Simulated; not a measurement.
Timings for CH7N2Sc: BLYP, CCSD(T) and more

CH7N2Sc (SMILES [CH3][Sc]([NH2])[NH2]) has 11 atoms, and is taken here as neutral and with spin multiplicity 1. A run at the CCSD(T)/def2-TZVPP level (255 basis functions) finished in 2.6 min, on 4 threads of an Arm Neoverse V2.

Neighbour distances: Sc–N 1.99 Å, Sc–C 2.21 Å, N–H 1.01 Å, C–H 1.10 Å. Single points, computed with an electronic-structure code. Hardware for each run: 4 threads of an Arm Neoverse V2.

Method      Basis                       Energy (hartree)  Correlation energy (hartree)  HOMO–LUMO gap (eV)  Dipole (D)  Wall time  Notes
BLYP-D4     def2-TZVPP (255 functions)  −912.63495        –                             3.03                –           2.2 s
revPBE-D4   def2-TZVPP (255 functions)  −912.53658        –                             3.26                –           2.1 s
B97M-V      def2-TZVPP (255 functions)  −912.44917        –                             3.60                –           10 s
r²SCAN-D4   def2-TZVPP (255 functions)  −912.54328        –                             3.76                1.39        4.9 s      also forces
HSE06-D4    def2-TZVPP (255 functions)  −912.27709        –                             4.62                –           3.3 s
PBE0-D4     def2-TZVPP (255 functions)  −912.29438        –                             5.39                –           3.0 s
r²SCAN0-D4  def2-TZVPP (255 functions)  −912.50617        –                             5.77                –           5.5 s
B2PLYP      def2-TZVPP (255 functions)  −912.37422        –                             –                   –           7.5 s      8 frozen orbitals
MP2         def2-QZVPP (474 functions)  −911.77178        −1.00801                      –                   –           16 s       8 frozen orbitals
RPA@PBE     def2-TZVPP (255 functions)  −912.16781        −1.49925                      –                   –           6.0 s      8 frozen orbitals
CCSD(T)     def2-TZVPP (255 functions)  −911.74373        −1.00122                      –                   –           2.6 min    8 frozen orbitals

On like hardware and at like settings, B2PLYP/def2-TZVPP took about 3.4 times as long as BLYP-D4/def2-TZVPP, RPA@PBE/def2-TZVPP about 2.7 times and CCSD(T)/def2-TZVPP about 71 times. No ratio to BLYP-D4/def2-TZVPP is drawn for r²SCAN-D4/def2-TZVPP or MP2/def2-QZVPP, since the runs differ in settings.

The CCSD(T)/def2-TZVPP run was launched with:
    dft run in.yaml --threads 4 --pin off --events-out ev --progress --plain --max-ram 10444MiB

Each time is the wall time of a single run on a host shared with other jobs, which makes it rough. The times of the program are those of a development build of December 2026. Unless noted, its times include a search for a lower state from other starts. The results hold for the settings shown, and need not be converged.
